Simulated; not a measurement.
CH2KLiSSe: results and run times by method

CH2KLiSSe has 7 atoms, and is taken here as neutral and with spin multiplicity 1. A run at the r²SCAN-D4/def2-SVP level (107 basis functions) took 3.3 s, on 2 threads of an Arm Neoverse V1. Every run below took under ten seconds.

Neighbour distances include: K–Se 2.90 Å, Se–S 2.27 Å, Li–Se 2.45 Å, K–S 3.13 Å. Single points, run with an electronic-structure code. Each one ran with 2 threads of an Arm Neoverse V1.

Method     Basis                     Energy (hartree)  Wall time  Notes
r²SCAN-D4  def2-SVP (107 functions)  −3445.94048       3.3 s      no search from other starts
HF         STO-3G (52 functions)     −3405.80529       0.34 s

No cost ratio is given, since the runs differ in settings.

The r²SCAN-D4/def2-SVP run was launched with:
    dft run input.yaml --threads 2 --pin off --max-ram 4350MiB --events-out events.jsonl --progress --plain --runs-dir runs

Each time is the wall time of a single run on a shared host, where other jobs can slow it. The program was a development build of December 2026, and later builds may differ in speed. Unless noted, its times include a search for a lower state from other starts. The results hold for the settings shown, and need not be converged.
